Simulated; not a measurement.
# How long does HSE06 take for Ba2PdO3?

The system is a crystal of composition Ba2PdO3. A run at the HSE06 level (6 atoms, 6×6×6 k mesh) needed 2.8 min, on one NVIDIA H100 GPU and 2 threads of an AMD EPYC 7R13 (Zen 3).

Cell: 6 atoms, space group Immm, edges of 7.224 Å, angles of 149.1°, 147° and 45.8°, 17.51 Å³ per atom. Single points with forces and stress, computed with an electronic-structure code. Settings: no spin polarisation.
- PBE (plane waves to 420 eV with PAW; 6×6×6 mesh): 2.9 s on 4 threads of an Arm Neoverse V1; no gap, pressure 2.0 GPa, largest force 0.168 eV/Å
- r²SCAN (plane waves to 500 eV with PAW; 8×8×8 mesh): 23 s on 2 threads of an Arm Neoverse V2; gap 0.29 eV, pressure 0.0 GPa, largest force 0.002 eV/Å
- HSE06 (plane waves to 420 eV with PAW; 6×6×6 mesh; also bands on a path): 2.8 min on one NVIDIA H100 GPU and 2 threads of an AMD EPYC 7R13 (Zen 3); gap 1.68 eV, pressure −1.0 GPa, largest force 0.175 eV/Å
- PBE0 (plane waves to 420 eV with PAW; 6×6×6 mesh; also bands on a path): 4.0 min on one NVIDIA H100 GPU and 2 threads of an AMD EPYC 7R13 (Zen 3); gap 2.44 eV, pressure −1.0 GPa, largest force 0.174 eV/Å

No ratio to PBE is drawn for r²SCAN, HSE06 or PBE0, since the runs differ in hardware and settings. HSE06 gives a gap of 1.68 eV where PBE gives none.

Starting cell: 6 atoms, space group Immm, edges of 7.232 Å, angles of 149.2°, 147.2° and 45.6°, 17.39 Å³ per atom. Relaxations of cell and atoms, computed with an electronic-structure code. Settings: no spin polarisation.
- PBE (plane waves to 420 eV with PAW; 8×8×8 mesh): 1.9 min on 1 thread of an Intel Xeon Platinum 8259CL (Cascade Lake); relaxed volume 17.82 Å³/atom, no gap
- r²SCAN (plane waves to 500 eV with PAW; 12×12×12 mesh; also fields on a grid): 19 min on 1 thread of an Arm Neoverse V1; relaxed volume 17.50 Å³/atom, gap 0.29 eV

No cost ratio is given, since the runs differ in hardware and settings.

The r²SCAN (relaxation) run was launched with `dft run input.yaml --threads 1 --pin off --max-ram 2560MiB --backend cpu --events-out ev --progress --plain --runs-dir out`.

Each time is the wall time of a single run on a host shared with other jobs, which makes it rough. Other jobs may have used the GPU too. The program was a development build of December 2026, and later builds may differ in speed. Gaps are read on the k mesh, which can miss the band edges. The results hold for the settings shown, and need not be converged.
